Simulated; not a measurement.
# SnSiH4Cl at 12 levels of theory: results, times and hardware

SnSiH4Cl (SMILES [SiH3][SnH][Cl]) has 7 atoms, and is taken here as neutral and with spin multiplicity 2. A run at the CCSD(T)/def2-TZVPP level (190 basis functions) took 2.7 min, on 4 threads of an Arm Neoverse V2. Every run below took under five minutes.

Neighbour distances: Sn–Cl 2.36 Å, Sn–Si 2.59 Å, Sn–H 1.73 Å, Si–H 1.48 to 1.49 Å. Single points, run with an electronic-structure code. Settings: unrestricted. Each run used 4 threads of an Arm Neoverse V2.

| Method | Basis | Energy (hartree) | Correlation energy (hartree) | Dipole (D) | Wall time | Notes |
| --- | --- | --- | --- | --- | --- | --- |
| BLYP-D4 | def2-TZVPP (190 functions) | −966.38063 | – | – | 2.2 s | core potential |
| revPBE-D4 | def2-TZVPP (190 functions) | −966.35107 | – | – | 2.1 s | core potential |
| B97M-V | def2-TZVPP (190 functions) | −966.24056 | – | – | 9.5 s | core potential |
| r²SCAN-D4 | def2-TZVPP (190 functions) | −966.45883 | – | 2.68 | 5.5 s | core potential; also forces |
| HF | x2c-TZVPPall (200 functions) | −6926.72588 | – | 3.06 | 4.7 s | also forces |
| HSE06-D4 | def2-TZVPP (190 functions) | −966.15210 | – | – | 3.6 s | core potential |
| LC-ωPBE | def2-TZVPP (190 functions) | −966.24995 | – | – | 3.1 s | core potential |
| PBE0-D4 | def2-TZVPP (190 functions) | −966.16859 | – | – | 3.0 s | core potential |
| PBE-QIDH | def2-TZVPP (190 functions) | −965.79486 | – | – | 4.4 s | 14 frozen orbitals; core potential |
| MP2 | def2-QZVPP (342 functions) | −965.04950 | −0.86282 | – | 12 s | 14 frozen orbitals; core potential |
| RPA@PBE | def2-TZVPP (190 functions) | −965.13520 | −1.02702 | – | 3.8 s | 14 frozen orbitals; core potential |
| CCSD(T) | def2-TZVPP (190 functions) | −964.84738 | −0.68460 | – | 2.7 min | 14 frozen orbitals; core potential |

No ratio to BLYP-D4/def2-TZVPP is drawn for the higher levels, because of different settings or searches for a lower state.

The CCSD(T)/def2-TZVPP run was launched with `dft run in.yaml --threads 4 --pin off --events-out ev --progress --plain --max-ram 10444MiB`.

Each time is the wall time of a single run on a host shared with other jobs, which makes it rough. The program was a development build of December 2026, and later builds may differ in speed. Unless noted, its times include a search for a lower state from other starts. The results hold for the settings shown, and need not be converged.
